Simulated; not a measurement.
# The cost of calculations on CH2BClFNa

CH2BClFNa has 7 atoms, and is taken here as neutral and with spin multiplicity 3, which need not be its ground state. A run at the PBE0/def2-TZVPD level (213 basis functions) took 65 s, on 1 thread of an AMD EPYC (Zen 3). Every run below took under five minutes.

Neighbour distances include: Na–Cl 2.70 Å, B–Cl 1.89 Å, Na–C 2.41 Å, Na–B 2.65 Å. Single point, computed with an electronic-structure code. Settings: def2-TZVPD (213 functions); unrestricted. PBE0 took 65 s on 1 thread of an AMD EPYC (Zen 3). Result: energy −786.14849 hartree.

Another geometry was used too. Neighbour distances include: Na–Cl 2.50 Å, B–Cl 1.82 Å, Na–C 2.45 Å, Na–B 2.43 Å. Single point, run with an electronic-structure code. Settings: def2-SVP (85 functions); unrestricted; no search from other starts. r²SCAN-D4 took 14 s on 1 thread of an AMD EPYC (Zen 3). Result: energy −786.02646 hartree.

The PBE0/def2-TZVPD run was launched with `dft run input.yaml --threads 1 --pin off --max-ram 2610MiB --events-out events.jsonl --progress --plain --runs-dir runs`.

Times are wall-clock times, each measured once on a host shared with other jobs, which makes it rough. The times of the program are those of a development build of December 2026. Unless noted, its times include a search for a lower state from other starts. The results hold for the settings shown, and need not be converged.
